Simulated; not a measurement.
# How long does r²SCAN take for Ga3AlN2?

The system is a crystal of composition Ga3AlN2. A run at the r²SCAN level (6 atoms, 12×12×4 k mesh) took 24 s, on 1 thread of an Intel Xeon at 2.7 GHz. Every run below took under five minutes.

Cell: 6 atoms, space group P-3m1, edges of 3.173, 3.173 and 9.468 Å, angles of 90°, 90° and 120°, 13.76 Å³ per atom. Single points with forces and stress, computed with an electronic-structure code. Settings: a 12×12×4 k mesh; no spin polarisation. Each one ran with 1 thread of an Intel Xeon at 2.7 GHz.

| Method | Basis | Gap (eV) | Pressure (GPa) | Largest force (eV/Å) | Wall time | Notes |
| --- | --- | --- | --- | --- | --- | --- |
| PBE | PAW, 420 eV | none | 0.0 | 0.002 | 89 s | also bands on a path, DOS, Bader charges and populations |
| r²SCAN | PAW, 500 eV | none | −3.9 | 0.375 | 24 s |  |

No cost ratio is given, since the runs differ in settings.

The r²SCAN run was launched with `dft run input.yaml --threads 1 --pin off --max-ram 2560MiB --backend cpu --events-out ev --progress --plain --runs-dir out`.

Each time is the wall time of a single run on a shared host, where other jobs can slow it. The times of the program are those of a development build of December 2026. The results hold for the settings shown, and need not be converged.
